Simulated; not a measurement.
How long does PBE0 take for Ga7Sb7?

Ga7Sb7 has 14 atoms, and is taken here with a charge of +1 and with spin multiplicity 2. A run at the PBE0-D4/def2-TZVP level (686 basis functions) took 34 s, on one NVIDIA H100 GPU and 2 threads of an AMD EPYC 7R13 (Zen 3). Every run below took under a minute.

Neighbour distances: Sb–Sb 2.87 Å, Ga–Sb 2.51 to 2.97 Å, Ga–Ga 2.85 to 3.02 Å. Single points, computed with an electronic-structure code. Settings: def2-TZVP (686 functions); unrestricted; no search from other starts; density fitting; core potential. Each one ran with one NVIDIA H100 GPU and 2 threads of an AMD EPYC 7R13 (Zen 3).

Method   Energy (hartree)  Wall time  Notes
LDA      −15132.46236      17 s       started from an earlier run
PBE-D4   −15154.09264      15 s       started from an earlier run
PBE0-D4  −15154.38750      34 s

No ratio to PBE-D4 is drawn for PBE0-D4, since the runs differ in settings.

The PBE0-D4 run was launched with:
    dft run in.yaml --threads 2 --pin off --events-out ev --progress --plain --max-ram 32768MiB --backend cuda --devices 0, --max-vram 18GiB

Each time is the wall time of a single run on a shared host, where other jobs can slow it. Other jobs may have used the GPU too. The times of the program are those of a development build of December 2026. The results hold for the settings shown, and need not be converged.
